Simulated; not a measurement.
# Timings for InGa5N6: PBE, HSE06 and more

The system is a periodic cell of composition InGa5N6. A run at the HSE06 level (96 atoms, 1×1×1 k mesh) finished in 44 s, on one NVIDIA GB300 GPU and 8 threads of an Arm Neoverse V2.

Cell: 96 atoms, space group P1, edges of 9.724, 11.226 and 10.546 Å, angles of 90°, 11.99 Å³ per atom. Single points with forces, populations and analysis of states, computed with an electronic-structure code. Settings: a 1×1×1 k mesh; no spin polarisation. Hardware for each run: one NVIDIA GB300 GPU and 8 threads of an Arm Neoverse V2.

| Method | Basis | Gap (eV) | Largest force (eV/Å) | Wall time |
| --- | --- | --- | --- | --- |
| PBE | PAW, 420 eV | 1.37 | 0.086 | 3.3 s |
| r²SCAN | PAW, 500 eV | 1.75 | 0.099 | 5.3 s |
| HSE06 | PAW, 420 eV | 2.62 | 0.143 | 44 s |

No ratio to PBE is drawn for r²SCAN or HSE06, because of different settings or a GPU on a shared host. The gap is 1.25 eV wider with HSE06 than with PBE.

The HSE06 run was launched with `dft run in.yaml --threads 8 --pin off --max-ram 118750MiB --runs-dir r --events-out ev --progress --plain --backend cuda --devices 0,`.

Each time is the wall time of a single run on a shared host, where other jobs can slow it. Other jobs may have used the GPU too. The times of the program are those of a development build of December 2026. Gaps are read on the k mesh, which can miss the band edges. The results hold for the settings shown, and need not be converged.
